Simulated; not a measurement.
# Al2H4F2 at 2 levels of theory: results, times and hardware

Al2H4F2 has 8 atoms, and is taken here with a charge of −1 and with spin multiplicity 2. A run at the ωB97X/def2-mTZVPP level (112 basis functions) took 16 s, on 4 threads of an Arm Neoverse V2. Every run below took under a minute.

Neighbour distances: Al–Al 2.80 Å, Al–F 1.83 Å, Al–H 1.57 Å. Single points with forces, computed with an electronic-structure code. Settings: unrestricted. Each one ran with 4 threads of an Arm Neoverse V2.

| Method | Basis | Energy (hartree) | Wall time |
| --- | --- | --- | --- |
| revPBE0 | cc-pVDZ (84 functions) | −686.88208 | 1.8 s |
| ωB97X | def2-mTZVPP (112 functions) | −687.12120 | 16 s |

No ratio is drawn from the two times, since the runs differ in settings.

The ωB97X/def2-mTZVPP run was launched with `dft run in.yaml --threads 4 --pin off --events-out ev --progress --plain --max-ram 10444MiB`.

Each time is the wall time of a single run on a host shared with other jobs, which makes it rough. The program was a development build of December 2026, and later builds may differ in speed. Unless noted, its times include a search for a lower state from other starts. Results belong to these settings; their convergence is not shown here.
